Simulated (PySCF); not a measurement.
# Timings for C4H8O2: revPBE, B2PLYP and more

C4H8O2 (SMILES CC1OCCO1) has 14 atoms, and is taken here as neutral and with spin multiplicity 3, which need not be its ground state. A run at the B2PLYP/6-31G* level (100 basis functions) finished in 3.6 min in PySCF, on 1 thread of an Arm Neoverse N1. Every run below took under ten minutes.

Neighbour distances: C–O 1.40 to 1.42 Å, C–C 1.52 to 1.54 Å, C–H 1.08 to 1.11 Å. Single points, computed with PySCF 2.14.0. Settings: unrestricted. Hardware for each run: 1 thread of an Arm Neoverse N1.

| Method | Basis | Energy (hartree) | Dipole (D) | Wall time | Notes |
| --- | --- | --- | --- | --- | --- |
| revPBE | 6-31G* (100 functions) | −307.28385 | 0.51 | 2.7 min |  |
| M06-L | 6-31G* (100 functions) | −307.31559 | 0.74 | 6.6 min |  |
| r²SCAN | 6-31G* (100 functions) | −307.19360 | 0.76 | 6.3 min |  |
| HF | 3-21G (70 functions) | −303.81191 | 2.03 | 2.5 s |  |
| B3LYP | 6-31G* (100 functions) | −307.36209 | 0.75 | 3.3 min |  |
| CAM-B3LYP | 6-31G* (100 functions) | −307.20735 | 1.87 | 5.9 min |  |
| ωB97X | 6-31G* (100 functions) | −307.26740 | 1.85 | 5.2 min |  |
| B2PLYP | 6-31G* (100 functions) | −307.01249 | – | 3.6 min | 6 frozen orbitals |

With matching settings and hardware, r²SCAN/6-31G* took about 2.3 times as long as revPBE/6-31G*, B3LYP/6-31G* about 1.2 times and B2PLYP/6-31G* about 1.3 times.

The B2PLYP/6-31G* run was launched with `OMP_NUM_THREADS=1 python input.py`.

Each time is the wall time of a single run on a shared host, where other jobs can slow it. Results belong to these settings; their convergence is not shown here.
